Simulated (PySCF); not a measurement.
What HCTH407 and PBE0 cost for C7H12

C7H12 (SMILES CC1C2CCC1C2) has 19 atoms, and is taken here as neutral and with spin multiplicity 1. An NMR calculation at the PBE0/pcSseg-1 level (179 basis functions) took 23 s in PySCF, on 1 thread of an Arm Neoverse V1.

Neighbour distances: C–C 1.52 to 1.55 Å, C–H 1.09 Å. NMR calculations, run with PySCF 2.14.0 (with in-house routines). Settings: density fitting. Each run used 1 thread of an Arm Neoverse V1.

Method   Basis                     Mean C shielding (ppm)  Mean H shielding (ppm)  HOMO–LUMO gap (eV)  Wall time  Notes
HCTH407  6-31G (87 functions)      161.0                   31.21                   8.57                27 s
PBE0     pcSseg-1 (179 functions)  151.2                   30.15                   9.66                23 s       also field gradients

No ratio is drawn from the two times, since the runs differ in settings.

Times are wall-clock times, each measured once on a shared host, where other jobs can slow it. The results hold for the settings shown, and need not be converged.
